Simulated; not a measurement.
# Ba6Ti6HO17 at 2 levels of theory: results, times and hardware

The system is a periodic cell of composition Ba6Ti6HO17. A run at the r²SCAN level (30 atoms, 6×6×4 k mesh) took 72 s, on 8 threads of an Arm Neoverse V2.

Cell: 30 atoms, space group C2/m, edges of 6.886, 6.886 and 8.878 Å, angles of 75.4°, 75.4° and 70.3°, 12.57 Å³ per atom. Single points with forces, stress and bands on a path, computed with an electronic-structure code. Settings: a 6×6×4 k mesh; no spin polarisation. Each one ran with 8 threads of an Arm Neoverse V2.

| Method | Basis | Gap (eV) | Pressure (GPa) | Largest force (eV/Å) | Wall time |
| --- | --- | --- | --- | --- | --- |
| PBEsol | PAW, 420 eV | none | 0.0 | 0.003 | 36 s |
| r²SCAN | PAW, 500 eV | none | 3.5 | 0.043 | 72 s |

No cost ratio is given, since the runs differ in settings.

The r²SCAN run was launched with `dft run input.yaml --threads 8 --pin off --max-ram 22528MiB --backend cpu --events-out ev --progress --plain --runs-dir out`.

Times are wall-clock times, each measured once on a host shared with other jobs, which makes it rough. The times of the program are those of a development build of December 2026. Results belong to these settings; their convergence is not shown here.
